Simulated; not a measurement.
Timings for Zn10H28Se10: PBE and PBE0

Zn10H28Se10 has 48 atoms, and is taken here with a charge of −1 and with spin multiplicity 2. A run at the PBE0-D4/def2-TZVP level (1128 basis functions) took 31 s, on one NVIDIA H100 GPU and 11 threads of an AMD EPYC 7R13 (Zen 3).

Neighbour distances include: Zn–Se 2.41 to 2.81 Å, Zn–Zn 2.73 to 2.94 Å, Se–H 1.48 to 1.51 Å, Zn–H 1.56 to 1.80 Å. No bond of normal length joins Zn10H24Se10, H2, H and H, which come within 0.86 Å. Single points, run with an electronic-structure code. Settings: def2-TZVP (1128 functions); unrestricted; no search from other starts; density fitting. Hardware for each run: one NVIDIA H100 GPU and 11 threads of an AMD EPYC 7R13 (Zen 3).

Method   Energy (hartree)  Wall time  Notes
PBE-D4   −41820.39887      14 s       started from an earlier run
PBE0-D4  −41821.36766      31 s

No cost ratio is given, since the runs differ in settings. The highest filled level lies above zero in at least one run, where the extra charge is then held only by the finite basis.

The PBE0-D4 run was launched with:
    dft run in.yaml --threads 11 --pin off --events-out ev --progress --plain --max-ram 174080MiB --backend cuda --devices 0, --max-vram 75GiB

Each time is the wall time of a single run on a shared host, where other jobs can slow it. The program was a development build of December 2026, and later builds may differ in speed. The results hold for the settings shown, and need not be converged.
